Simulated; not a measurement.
# Timings for CH3BCl: PBE, CCSD(T) and more

CH3BCl has 6 atoms, and is taken here with a charge of +1 and with spin multiplicity 1. A run at the CCSD(T)/def2-TZVPP level (146 basis functions) needed 14 s, on 2 threads of an Arm Neoverse V1. Every run below took under a minute.

Neighbour distances: C–Cl 1.83 Å, B–C 1.65 Å, Cl–H 1.30 Å, C–H 1.10 Å. Single points, run with an electronic-structure code. Settings: def2-TZVPP (146 functions). Each one ran with 2 threads of an Arm Neoverse V1.
- PBE-D4: 1.4 s; energy −524.21516 hartree
- r²SCAN-D4: 2.5 s; energy −524.42010 hartree
- B3LYP-D4: 1.6 s; energy −524.52576 hartree
- PBE0-D4: 1.6 s; energy −524.26175 hartree, HOMO–LUMO gap 3.55 eV
- ωB97M-V: 5.5 s; energy −524.44534 hartree
- CCSD(T) (7 frozen orbitals): 14 s; energy −523.86369 hartree, correlation energy −0.49209 hartree

With matching settings and hardware, r²SCAN-D4 took about 1.8 times as long as PBE-D4, ωB97M-V about 3.9 times and CCSD(T) about 10 times.

The CCSD(T) run was launched with `dft run in.yaml --threads 2 --pin off --events-out ev --progress --plain --max-ram 4352MiB`.

Each time is the wall time of a single run on a host shared with other jobs, which makes it rough. The times of the program are those of a development build of December 2026. Unless noted, its times include a search for a lower state from other starts. Results belong to these settings; their convergence is not shown here.
